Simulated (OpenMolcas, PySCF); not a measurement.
# What M06-2X cost for CuF4

CuF4 (SMILES [F][Cu-2]([F])([F])[F]) has 5 atoms, and is taken here with a charge of −2 and with spin multiplicity 2. A run at the M06-2X/ANO-RCC-VDZ level (63 basis functions) needed 68 s in PySCF, on 1 thread of an Arm Neoverse V2.

Neighbour distances: Cu–F 1.87 Å. Single point, computed with PySCF 2.14.0. Settings: ANO-RCC-VDZ (63 functions); unrestricted; sfX2C. M06-2X took 68 s on 1 thread of an Arm Neoverse V2. Result: energy −2054.66037 hartree.

The geometry is the same as above. Single point, computed with OpenMolcas 26.06. Settings: ANO-RCC-MB (38 functions); restricted open-shell; DKH2; HF. Result: energy −2051.15508 hartree.

The M06-2X/ANO-RCC-VDZ run was launched with `OMP_NUM_THREADS=1 python job.py`.

Times are wall-clock times, each measured once on a shared host, where other jobs can slow it. The results hold for the settings shown, and need not be converged.
